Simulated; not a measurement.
# What PBE and MP2 cost for C3H8F3NTi

C3H8F3NTi has 16 atoms, and is taken here as neutral and with spin multiplicity 3, which need not be its ground state. A run at the MP2/def2-TZVP level (310 basis functions) took 27 s, on 4 threads of an Arm Neoverse V2, building on an earlier run. Every run below took under five minutes.

Neighbour distances include: Ti–F 1.78 to 1.83 Å, Ti–N 2.14 Å, C–N 1.43 Å, C–C 1.53 Å. Single points, computed with an electronic-structure code. Settings: unrestricted; no search from other starts. Hardware for each run: 4 threads of an Arm Neoverse V2.

| Method | Basis | Energy (hartree) | Correlation energy (hartree) | Wall time | Notes |
| --- | --- | --- | --- | --- | --- |
| PBE-D4 | def2-TZVP (310 functions) | −1322.54566 | – | 12 s | started from an earlier run |
| revPBE-D4 | def2-TZVP (310 functions) | −1323.04797 | – | 13 s | started from an earlier run |
| r²SCAN-D4 | def2-TZVP (310 functions) | −1323.02171 | – | 23 s | started from an earlier run |
| HF | STO-3G (61 functions) | −1304.74479 | – | 0.85 s |  |
| PBE0-D4 | def2-TZVP (310 functions) | −1322.57921 | – | 77 s | started from an earlier run |
| B2PLYP | def2-TZVP (310 functions) | −1322.76656 | – | 44 s | 12 frozen orbitals; started from an earlier run |
| MP2 | def2-TZVP (310 functions) | −1321.62374 | −1.75436 | 27 s | 12 frozen orbitals; started from an earlier run |

No ratio to PBE-D4/def2-TZVP is drawn for the higher levels, because of a start from an earlier run.

The MP2/def2-TZVP run was launched with `dft run in.yaml --threads 4 --pin off --events-out ev --progress --plain --max-ram 4787MiB`.

Each time is the wall time of a single run on a shared host, where other jobs can slow it. The times of the program are those of a development build of December 2026. The results hold for the settings shown, and need not be converged.
